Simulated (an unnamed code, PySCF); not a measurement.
How long does CCSD(T) take for C3H5F3Se?

C3H5F3Se (SMILES C[Se]CC(F)(F)F) has 12 atoms, and is taken here as neutral and with spin multiplicity 1. A run at the CCSD(T)/def2-SVP level (141 basis functions) needed 38 s in the unnamed code, on 4 threads of an Arm Neoverse V2.

Neighbour distances: C–Se 1.96 Å, C–F 1.35 to 1.36 Å, C–C 1.52 Å, C–H 1.10 to 1.11 Å. Single points, computed with the unnamed code. Each one ran with 4 threads of an Arm Neoverse V2.

Method   Basis                       Energy (hartree)  Correlation energy (hartree)  Wall time  Notes
MP2      def2-TZVPP (304 functions)  −2816.38720       −1.52592                      6.9 s      15 frozen orbitals
CCSD(T)  def2-SVP (141 functions)    −2815.32932       −1.27249                      38 s       15 frozen orbitals

No cost ratio is given, since the runs differ in settings.

Another geometry was used too. Neighbour distances: C–Se 1.95 to 1.97 Å, C–F 1.34 to 1.35 Å, C–C 1.51 Å, C–H 1.09 Å. TDDFT calculation with polarisability, computed with PySCF 2.14.0 (with in-house routines). Settings: def2-SVPD (210 functions); density fitting; PBE0 (6 singlets and 2 triplets). Result: lowest singlet excitation 4.80 eV, HOMO–LUMO gap 6.37 eV.

Another geometry was used too. Neighbour distances: C–Se 1.95 to 1.97 Å, C–F 1.34 Å, C–C 1.50 Å, C–H 1.09 Å. Single point, run with the unnamed code. Settings: def2-SVP (141 functions); no search from other starts. r²SCAN-D4 took 1.7 s on 4 threads of an Arm Neoverse V2. Result: energy −2817.60938 hartree.

The CCSD(T)/def2-SVP run was launched with:
    dft run input.yaml --threads 4 --pin off --max-ram 7830MiB --events-out events.jsonl --progress --plain --runs-dir runs

Times are wall-clock times, each measured once on a host shared with other jobs, which makes it rough. The times of the unnamed code are those of a development build of December 2026. Unless noted, its times include a search for a lower state from other starts. The results hold for the settings shown, and need not be converged.
